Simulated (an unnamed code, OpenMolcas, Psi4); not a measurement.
# Timings for CH2BF3O: PBE, CCSD(T) and more

CH2BF3O (SMILES OC(F)B(F)F) has 8 atoms, and is taken here as neutral and with spin multiplicity 3, which need not be its ground state. A run at the CCSD(T)/def2-SVP level (94 basis functions) finished in 5.6 min in the unnamed code, on 1 thread of an Arm Neoverse V2.

Neighbour distances include: C–F 1.39 Å, C–O 1.38 Å, B–F 1.31 Å, B–C 1.60 Å. Single points, computed with the unnamed code. Settings: def2-SVP (94 functions); unrestricted. Hardware for each run: 1 thread of an Arm Neoverse V2.

| Method | Energy (hartree) | Correlation energy (hartree) | Wall time | Notes |
| --- | --- | --- | --- | --- |
| PBE | −438.01634 | – | 15 s |  |
| revPBE | −438.31529 | – | 15 s |  |
| r²SCAN | −438.25006 | – | 29 s |  |
| HF | −436.38988 | – | 14 s |  |
| B3LYP | −438.44404 | – | 23 s |  |
| PBE0 | −438.00021 | – | 23 s |  |
| ωB97M-V | −438.30401 | – | 3.7 min |  |
| B2PLYP | −438.07381 | – | 26 s | 6 frozen orbitals |
| MP2 | −437.30261 | −0.91273 | 11 s | 6 frozen orbitals |
| CCSD(T) | −437.36121 | −0.97133 | 5.6 min | 6 frozen orbitals |

No ratio to PBE is drawn for the higher levels, because of different settings or searches for a lower state. MP2 gives 94 % of the correlation energy of CCSD(T).

The geometry is the same as above. Single points, computed with Psi4 1.11. Settings: def2-SVP (94 functions); unrestricted.

| Method | Energy (hartree) | Correlation energy (hartree) | Dipole (D) | Hardware | Notes |
| --- | --- | --- | --- | --- | --- |
| SVWN5 | −435.41690 | – | 3.18 | 1 thread, Intel Xeon Platinum 8259CL (Cascade Lake) | also forces |
| r²SCAN | −438.25006 | – | 3.73 | 1 thread, Intel Xeon Platinum 8259CL (Cascade Lake) | also forces |
| HF | −436.38279 | – | 5.44 | 1 thread, Intel Xeon Platinum 8259CL (Cascade Lake) | also forces |
| PBE0 | −438.00021 | – | 4.10 | 1 thread, Intel Xeon Platinum 8375C (Ice Lake) | also forces |
| B2PLYP | −438.07383 | – | – | 1 thread, Intel Xeon 6975P-C (Granite Rapids) | 6 frozen orbitals; density fitting for correlation |
| MP2 | −437.32942 | −0.94662 | – | 1 thread, Intel Xeon Platinum 8259CL (Cascade Lake) | 6 frozen orbitals |
| MP3 | −437.33493 | −0.95214 | – | 1 thread, Intel Xeon 6975P-C (Granite Rapids) | 6 frozen orbitals |

The geometry is the same as above. Single points, computed with OpenMolcas 26.06. Settings: def2-SVP (94 functions); unrestricted. Each one ran with 1 thread of an AMD EPYC 7R43 (Zen 3).

| Method | Energy (hartree) | Dipole (D) |
| --- | --- | --- |
| PBE | −438.01634 | 3.18 |
| r²SCAN | −438.25005 | 3.73 |
| HF | −436.38279 | 5.44 |
| PBE0 | −438.00021 | 4.10 |

The CCSD(T) run was launched with `dft run input.yaml --threads 1 --pin off --max-ram 3480MiB --events-out events.jsonl --progress --plain --runs-dir runs`.

Times are wall-clock times, each measured once on a host shared with other jobs, which makes it rough. The times of the unnamed code are those of a development build of December 2026. Unless noted, its times include a search for a lower state from other starts. The results hold for the settings shown, and need not be converged.
